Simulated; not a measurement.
# GeH4Se: results and run times by method

GeH4Se has 6 atoms, and is taken here as neutral and with spin multiplicity 1. A run at the CCSD(T)/def2-TZVPP level (152 basis functions) finished in 29 s, on 2 threads of an Arm Neoverse V2.

Neighbour distances: Ge–Se 2.63 Å, Se–H 1.47 Å, Ge–H 1.60 Å. Single points, computed with an electronic-structure code. Each run used 2 threads of an Arm Neoverse V2.

| Method | Basis | Energy (hartree) | Correlation energy (hartree) | HOMO–LUMO gap (eV) | Wall time | Notes |
| --- | --- | --- | --- | --- | --- | --- |
| LDA | def2-TZVPP (152 functions) | −4474.29910 | – | – | 0.80 s |  |
| PBE-D4 | def2-TZVPP (152 functions) | −4480.24031 | – | – | 1.4 s |  |
| B97M-V | def2-TZVPP (152 functions) | −4480.09107 | – | – | 6.5 s |  |
| r²SCAN-D4 | def2-TZVPP (152 functions) | −4480.89453 | – | – | 2.6 s |  |
| HF | STO-3G (40 functions) | −4427.53703 | – | – | 0.15 s |  |
| B3LYP-D4 | def2-TZVPP (152 functions) | −4481.01534 | – | – | 1.8 s |  |
| PBE0-D4 | def2-TZVPP (152 functions) | −4480.37068 | – | 5.17 | 1.9 s |  |
| ωB97M-V | def2-TZVPP (152 functions) | −4480.65040 | – | – | 7.0 s |  |
| B2PLYP | def2-TZVPP (152 functions) | −4480.16249 | – | – | 3.2 s | 18 frozen orbitals |
| MP2 | def2-QZVPP (298 functions) | −4478.69281 | −1.11336 | – | 11 s | 18 frozen orbitals |
| RPA@PBE | def2-TZVPP (152 functions) | −4478.31933 | −0.87802 | – | 2.5 s | 18 frozen orbitals |
| CCSD(T) | def2-TZVPP (152 functions) | −4478.07844 | −0.58901 | – | 29 s | 18 frozen orbitals |

At the same numerical settings on the same kind of machine, B2PLYP/def2-TZVPP took about 2.4 times as long as PBE-D4/def2-TZVPP, RPA@PBE/def2-TZVPP about 1.9 times and CCSD(T)/def2-TZVPP about 21 times. No ratio to PBE-D4/def2-TZVPP is drawn for MP2/def2-QZVPP, since the runs differ in settings.

The CCSD(T)/def2-TZVPP run was launched with `dft run in.yaml --threads 2 --pin off --events-out ev --progress --plain --max-ram 4352MiB`.

Each time is the wall time of a single run on a host shared with other jobs, which makes it rough. The program was a development build of December 2026, and later builds may differ in speed. Unless noted, its times include a search for a lower state from other starts. Results belong to these settings; their convergence is not shown here.
